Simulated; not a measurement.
# Timings for Na5F4: PBE, CCSD(T) and more

Na5F4 has 9 atoms, and is taken here as neutral and with spin multiplicity 2. A run at the CCSD(T)/def2-SVP level (131 basis functions) took 4.5 min, on 4 threads of an Arm Neoverse V2, building on an earlier run. Every run below took under five minutes.

Neighbour distances: Na–Na 3.38 to 3.95 Å, Na–F 2.01 to 2.12 Å. Single points, computed with an electronic-structure code. Settings: unrestricted; no search from other starts. Each one ran with 4 threads of an Arm Neoverse V2.

| Method | Basis | Energy (hartree) | Correlation energy (hartree) | Dipole (D) | Wall time | Notes |
| --- | --- | --- | --- | --- | --- | --- |
| PBE-D4 | def2-TZVP (284 functions) | −1210.46869 | – | 2.28 | 9.0 s | started from an earlier run; also forces |
| r²SCAN-D4 | def2-TZVP (284 functions) | −1211.11442 | – | – | 22 s | started from an earlier run |
| HF | STO-3G (65 functions) | −1191.39386 | – | – | 0.35 s |  |
| PBE0-D4 | def2-TZVP (284 functions) | −1210.53336 | – | – | 25 s | started from an earlier run |
| r²SCAN0-D4 | def2-TZVP (284 functions) | −1211.02145 | – | – | 34 s | started from an earlier run |
| r²SCANh-D4 | def2-TZVP (284 functions) | −1211.07661 | – | – | 33 s | started from an earlier run |
| MP2 | def2-TZVP (284 functions) | −1209.51924 | −1.91636 | – | 19 s | 9 frozen orbitals; started from an earlier run |
| CCSD(T) | def2-SVP (131 functions) | −1207.66756 | −0.83799 | – | 4.5 min | 9 frozen orbitals; started from an earlier run |

No ratio to PBE-D4/def2-TZVP is drawn for the higher levels, since the runs differ in settings.

The CCSD(T)/def2-SVP run was launched with `dft run in.yaml --threads 4 --pin off --events-out ev --progress --plain --max-ram 4787MiB`.

Each time is the wall time of a single run on a shared host, where other jobs can slow it. The program was a development build of December 2026, and later builds may differ in speed. The results hold for the settings shown, and need not be converged.
